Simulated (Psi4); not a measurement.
The cost of calculations on CHF2O

CHF2O (SMILES O[C](F)F) has 5 atoms, and is taken here as neutral and with spin multiplicity 4, which need not be its ground state. A run at the CCSD/6-311+G** level (94 basis functions) finished in 2.0 min in Psi4, on 1 thread of an Intel Xeon Platinum 8488C (Sapphire Rapids). Every run below took under five minutes.

Neighbour distances: C–F 1.34 to 1.35 Å, C–O 1.32 Å, O–H 0.97 Å. Single points, computed with Psi4 1.11. Settings: unrestricted. Hardware for each run: 1 thread of an Intel Xeon Platinum 8488C (Sapphire Rapids).

Method  Basis                     Energy (hartree)  Correlation energy (hartree)  Dipole (D)  Wall time  Notes
HF      3-21G (38 functions)      −310.09497        –                             2.33        1.7 s      also forces
B3LYP   6-31G* (62 functions)     −313.18120        –                             2.50        16 s       Cartesian functions
CCSD    6-311+G** (94 functions)  −312.63555        −0.70384                      –           2.0 min    4 frozen orbitals

No ratio to HF/3-21G is drawn for B3LYP/6-31G* or CCSD/6-311+G**, since the runs differ in settings.

The CCSD/6-311+G** run was launched with:
    python run.py

Each time is the wall time of a single run on a host shared with other jobs, which makes it rough. Results belong to these settings; their convergence is not shown here.
